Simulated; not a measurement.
# GeSi11O23: results and run times by method

The system is a supercell of composition GeSi11O23 with a charge of +2 per cell. A run at the HSE06 level (35 atoms, 1×1×1 shifted k mesh) took 29 s, on one NVIDIA H100 GPU and 2 threads of an AMD EPYC 7R13 (Zen 3). Every run below took under a minute.

Cell: 35 atoms, edges of 7.454, 7.454 and 10.042 Å, angles of 70.3°, 70.3° and 71.4°, 13.75 Å³ per atom. Single points with forces, run with an electronic-structure code. Settings: no spin polarisation. Each run used one NVIDIA H100 GPU and 2 threads of an AMD EPYC 7R13 (Zen 3).

| Method | Basis | k mesh | Gap (eV) | Largest force (eV/Å) | Wall time |
| --- | --- | --- | --- | --- | --- |
| LDA | PAW (an earlier set), 420 eV | 1×1×1 shifted | 4.06 | 0.592 | 17 s |
| PBE | PAW (an earlier set), 420 eV | 2×2×2 shifted | 4.15 | 0.022 | 16 s |
| r²SCAN | PAW (an earlier set), 500 eV | 1×1×1 shifted | 4.83 | 0.584 | 15 s |
| HSE06 | PAW (an earlier set), 420 eV | 1×1×1 shifted | 6.10 | 0.733 | 29 s |

No ratio to PBE is drawn for r²SCAN or HSE06, since the runs differ in settings. The gap is 2.04 eV wider with HSE06 than with LDA.

Times are wall-clock times, each measured once on a host shared with other jobs, which makes it rough. Other jobs may have used the GPU too. The times of the program are those of a development build of December 2026. Gaps lie between the cell's highest filled and lowest empty level on the k mesh. The 1×1×1 mesh is coarse, and a denser one would cost more. The results hold for the settings shown, and need not be converged.
